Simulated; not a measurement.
How long does CCSD(T) take for C4H10OSi?

C4H10OSi (SMILES CC(C)(C)O[SiH]) has 16 atoms, and is taken here as neutral and with spin multiplicity 1. A run at the CCSD(T)/def2-SVP level (138 basis functions) finished in 17 s, on 4 threads of an Arm Neoverse V2. Every run below took under a minute.

Neighbour distances include: Si–O 1.64 Å, C–O 1.44 Å, C–C 1.52 Å, Si–H 1.55 Å. Single points, computed with an electronic-structure code. Hardware for each run: 4 threads of an Arm Neoverse V2.

Method      Basis                       Energy (hartree)  Correlation energy (hartree)  HOMO–LUMO gap (eV)  Dipole (D)  Wall time  Notes
LDA         def2-TZVPP (337 functions)  −520.05591        –                             2.44                –           2.1 s
revPBE-D4   def2-TZVPP (337 functions)  −523.15765        –                             2.61                –           3.6 s
B97M-V      def2-TZVPP (337 functions)  −523.16688        –                             2.99                –           15 s
r²SCAN-D4   def2-TZVPP (337 functions)  −523.09048        –                             2.88                2.15        8.0 s      also forces
HSE06-D4    def2-TZVPP (337 functions)  −522.84255        –                             3.70                –           5.5 s
PBE0-D4     def2-TZVPP (337 functions)  −522.86354        –                             4.48                –           4.7 s
r²SCAN0-D4  def2-TZVPP (337 functions)  −523.06328        –                             4.66                –           7.5 s
B2PLYP      def2-TZVPP (337 functions)  −522.93262        –                             –                   –           12 s       10 frozen orbitals
MP2         def2-TZVPP (337 functions)  −522.22803        −1.04530                      –                   –           7.5 s      10 frozen orbitals
RPA@PBE     def2-TZVPP (337 functions)  −522.86660        −1.75260                      –                   –           11 s       10 frozen orbitals
CCSD(T)     def2-SVP (138 functions)    −521.76247        −0.94810                      –                   –           17 s       10 frozen orbitals

At the same numerical settings on the same kind of machine, B2PLYP/def2-TZVPP took about 5.4 times as long as LDA/def2-TZVPP, MP2/def2-TZVPP about 3.5 times and RPA@PBE/def2-TZVPP about 4.9 times. No ratio to LDA/def2-TZVPP is drawn for r²SCAN-D4/def2-TZVPP or CCSD(T)/def2-SVP, since the runs differ in settings.

The CCSD(T)/def2-SVP run was launched with:
    dft run in.yaml --threads 4 --pin off --events-out ev --progress --plain --max-ram 11315MiB

Each time is the wall time of a single run on a shared host, where other jobs can slow it. The program was a development build of December 2026, and later builds may differ in speed. Unless noted, its times include a search for a lower state from other starts. The results hold for the settings shown, and need not be converged.
